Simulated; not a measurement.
# How long does PBE0 take for Sn21H31Br?

Sn21H31Br has 53 atoms, and is taken here with a charge of +1 and with spin multiplicity 2. A run at the PBE0-D4/def2-TZVP level (1284 basis functions) finished in 45 s, on one NVIDIA H100 GPU and 10 threads of an AMD EPYC 7R13 (Zen 3).

Neighbour distances: Sn–Sn 2.79 to 2.82 Å, Sn–Br 2.56 Å, Sn–H 1.72 to 1.73 Å. Single points, run with an electronic-structure code. Settings: def2-TZVP (1284 functions); unrestricted; no search from other starts; density fitting; core potential. Each one ran with one NVIDIA H100 GPU and 10 threads of an AMD EPYC 7R13 (Zen 3).
- PBE-D4 (started from an earlier run): 19 s; energy −7092.94587 hartree
- BHLYP-D4 (started from an earlier run): 49 s; energy −7091.98995 hartree
- PBE0-D4: 45 s; energy −7093.26648 hartree

No ratio to PBE-D4 is drawn for BHLYP-D4 or PBE0-D4, because of different settings or a start from an earlier run.

The PBE0-D4 run was launched with `dft run in.yaml --threads 10 --pin off --events-out ev --progress --plain --max-ram 110592MiB --backend cuda --devices 0, --max-vram 75GiB`.

Times are wall-clock times, each measured once on a host shared with other jobs, which makes it rough. The times of the program are those of a development build of December 2026. The results hold for the settings shown, and need not be converged.
